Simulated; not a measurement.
# How long does PBE0 take for HSO2?

HSO2 has 4 atoms, and is taken here with a charge of −1 and with spin multiplicity 1. A geometry optimisation at the PBE0-D4/def2-TZVPD level (135 basis functions) needed 22 s, on 2 threads of an Arm Neoverse V1. Every run below took under a minute.

Neighbour distances at the start: S–O 1.62 Å, O–H 0.98 Å. No bond of normal length joins SO and HO, which come within 1.89 Å. Geometry optimisation, run with an electronic-structure code. Settings: def2-TZVPD (135 functions). PBE0-D4 took 22 s on 2 threads of an Arm Neoverse V1. Result: energy −548.94824 hartree.

Neighbour distances at the start: S–O 1.53 Å, O–H 0.96 Å. No bond of normal length joins SO and HO, which come within 1.74 Å. Geometry optimisation, run with an electronic-structure code. Settings: def2-SVPD (81 functions). PBE-D4 took 6.5 s on 2 threads of an Arm Neoverse V1. Result: energy −548.63650 hartree.

The PBE0-D4/def2-TZVPD run was launched with `dft run in.yaml --threads 2 --pin off --events-out ev --progress --plain --max-ram 4352MiB`.

Times are wall-clock times, each measured once on a shared host, where other jobs can slow it. The program was a development build of December 2026, and later builds may differ in speed. Unless noted, its times include a search for a lower state from other starts. Results belong to these settings; their convergence is not shown here.
